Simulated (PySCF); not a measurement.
# Timings for C3BFN3: ωB97X and PBE0

C3BFN3 (SMILES N#C[B-](F)(C#N)C#N) has 8 atoms, and is taken here with a charge of −1 and with spin multiplicity 1. An NMR calculation at the PBE0/pcSseg-1 level (136 basis functions) needed 7.5 s in PySCF, on 1 thread of an Arm Neoverse V2.

Neighbour distances: B–F 1.41 Å, C–N 1.16 Å, B–C 1.61 Å. NMR calculation, computed with PySCF 2.14.0 (with in-house routines). Settings: pcSseg-1 (136 functions); density fitting. PBE0 took 7.5 s on 1 thread of an Arm Neoverse V2. Result: mean C shielding 49.9 ppm, HOMO–LUMO gap 8.79 eV.

The geometry is the same as above. Single point, computed with PySCF 2.14.0 (with in-house routines). Settings: ma-def2-SVP (144 functions); density fitting. ωB97X-D3(BJ) took 4.6 s on 1 thread of an Arm Neoverse V2. Result: energy −403.24510 hartree, HOMO–LUMO gap 12.54 eV.

Each time is the wall time of a single run on a shared host, where other jobs can slow it. Results belong to these settings; their convergence is not shown here.
